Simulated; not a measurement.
# How long does HSE06 take for LiSi16C16?

The system is a supercell of composition LiSi16C16. A run at the HSE06 level (33 atoms, 1×1×1 shifted k mesh) needed 45 s, on one NVIDIA H100 GPU and 2 threads of an AMD EPYC 7R13 (Zen 3), building on an earlier run. Every run below took under a minute.

Cell: 33 atoms, edges of 7.586 Å, angles of 109.5°, 10.18 Å³ per atom. Single points with forces, run with an electronic-structure code. Settings: a 1×1×1 shifted k mesh; spin-polarised; total moment held. Each run used one NVIDIA H100 GPU and 2 threads of an AMD EPYC 7R13 (Zen 3).

| Method | Basis | Gap (eV) | Largest force (eV/Å) | Net moment (μB) | Wall time | Notes |
| --- | --- | --- | --- | --- | --- | --- |
| PBE | PAW (an earlier set), 550 eV | 0.69 | 0.005 | 1.00 | 24 s |  |
| r²SCAN | PAW (an earlier set), 500 eV | 1.10 | 0.154 | 1.00 | 18 s |  |
| HSE06 | PAW (an earlier set), 420 eV | – | 0.081 | – | 45 s | started from an earlier run; also populations, field gradients and analysis of states |

No ratio to PBE is drawn for r²SCAN or HSE06, since the runs differ in settings. At one k point in this cell, the results of HSE06 may be off. A busy host probably lengthened the runs of PBE and r²SCAN.

Each time is the wall time of a single run on a shared host, where other jobs can slow it. Other jobs may have used the GPU too. The times of the program are those of a development build of December 2026. With spin, its times can include a search for a lower state. Gaps lie between the cell's highest filled and lowest empty level on the k mesh. The 1×1×1 mesh is coarse, and a denser one would cost more. The results hold for the settings shown, and need not be converged.
